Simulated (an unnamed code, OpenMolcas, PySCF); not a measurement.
What PBE and B2PLYP cost for SO2

SO2 (SMILES O=S=O) has 3 atoms, and is taken here as neutral and with spin multiplicity 3, which need not be its ground state.

Neighbour distances: S–O 1.43 Å. Single points, computed with PySCF 2.14.0. Settings: unrestricted.

Method   Basis                      Energy (hartree)  Correlation energy (hartree)  Dipole (D)  Wall time  Hardware                   Notes
PBE      STO-6G (19 functions)      −546.00462        –                             1.08        4.2 s      1 thread, Arm Neoverse V1
SVWN5    STO-6G (19 functions)      −543.82765        –                             1.08        2.6 s      1 thread, Arm Neoverse V1
r²SCAN   STO-6G (19 functions)      −546.28358        –                             1.18        6.0 s      1 thread, Arm Neoverse V1
HF       ANO-RCC-MB (19 functions)  −547.89875        –                             1.65        1.5 s      1 thread, Arm Neoverse V2  sfX2C; density fitting; also forces
B3LYP    STO-6G (19 functions)      −546.31181        –                             1.18        5.4 s      1 thread, Arm Neoverse V1
M06-2X   STO-6G (19 functions)      −546.22410        –                             1.24        7.8 s      1 thread, Arm Neoverse V1
PBE0     STO-6G (19 functions)      −546.05183        –                             1.17        5.1 s      1 thread, Arm Neoverse V1
B2PLYP   STO-6G (19 functions)      −545.96537        –                             –           5.4 s      1 thread, Arm Neoverse V1  7 frozen orbitals
MP2      STO-6G (19 functions)      −545.12325        −0.12368                      –           0.99 s     1 thread, Arm Neoverse V1  7 frozen orbitals
CISD     STO-6G (19 functions)      −545.13964        −0.14007                      –           0.99 s     1 thread, Arm Neoverse V1  7 frozen orbitals
CCSD(T)  STO-6G (19 functions)      −545.15383        −0.15426                      –           1.1 s      1 thread, Arm Neoverse V1  7 frozen orbitals
CCSDT    STO-6G (19 functions)      −545.15577        −0.15620                      –           2.2 s      1 thread, Arm Neoverse V1  7 frozen orbitals

At the same numerical settings on the same kind of machine, r²SCAN/STO-6G took about 1.4 times as long as PBE/STO-6G, PBE0/STO-6G about 1.2 times and B2PLYP/STO-6G about 1.3 times. No ratio to PBE/STO-6G is drawn for some of the others, because of a very short run. CCSDT/STO-6G lies 1.94 millihartree below CCSD(T)/STO-6G.

The geometry is the same as above. Single points, run with OpenMolcas 26.06. Settings: STO-3G (19 functions); unrestricted. Hardware for each run: 1 thread of an Arm Neoverse V1.

Method  Energy (hartree)  Dipole (D)
PBE     −541.54868        1.02
r²SCAN  −541.82167        1.11
HF      −540.65649        0.41
PBE0    −541.60650        1.10

Neighbour distances: S–O 1.43 Å. Single points, run with the unnamed code. Settings: def2-QZVPP (184 functions); unrestricted. Hardware for each run: 1 thread of an Arm Neoverse V2.

Method  Energy (hartree)  Notes
PBE     −548.30978
r²SCAN  −548.52823
HF      −547.23167
B3LYP   −548.63102
B2PLYP  −548.41147        7 frozen orbitals

No ratio to PBE is drawn for r²SCAN, B3LYP or B2PLYP, because of searches for a lower state.

The B2PLYP/def2-QZVPP run was launched with:
    dft run in.yaml --threads 1 --pin off --events-out ev --progress --plain --max-ram 2393MiB

Times are wall-clock times, each measured once on a shared host, where other jobs can slow it. The unnamed code was a development build of December 2026. The results hold for the settings shown, and need not be converged.
